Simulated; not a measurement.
How long does r²SCAN take for Sc2PtPd?

The system is a crystal of composition Sc2PtPd. A relaxation of cell and atoms at the r²SCAN level (4 atoms, 12×12×12 k mesh) finished in 1.8 min, on 1 thread of an Arm Neoverse V1. Every run below took under five minutes.

Starting cell: 4 atoms, space group Fm-3m, edges of 4.654 Å, angles of 60°, 17.82 Å³ per atom. Relaxations of cell and atoms, run with an electronic-structure code. Settings: a 12×12×12 k mesh; no spin polarisation.

Method  Basis        Relaxed volume (Å³/atom)  Gap (eV)  Wall time  Hardware
PBE     PAW, 420 eV  18.07                     none      44 s       1 thread, Arm Neoverse V2
r²SCAN  PAW, 500 eV  17.74                     none      1.8 min    1 thread, Arm Neoverse V1

No ratio is drawn from the two times, since the runs differ in hardware and settings.

The r²SCAN run was launched with:
    dft run input.yaml --threads 1 --pin off --max-ram 2560MiB --backend cpu --events-out ev --progress --plain --runs-dir out

Times are wall-clock times, each measured once on a host shared with other jobs, which makes it rough. The program was a development build of December 2026, and later builds may differ in speed. The results hold for the settings shown, and need not be converged.
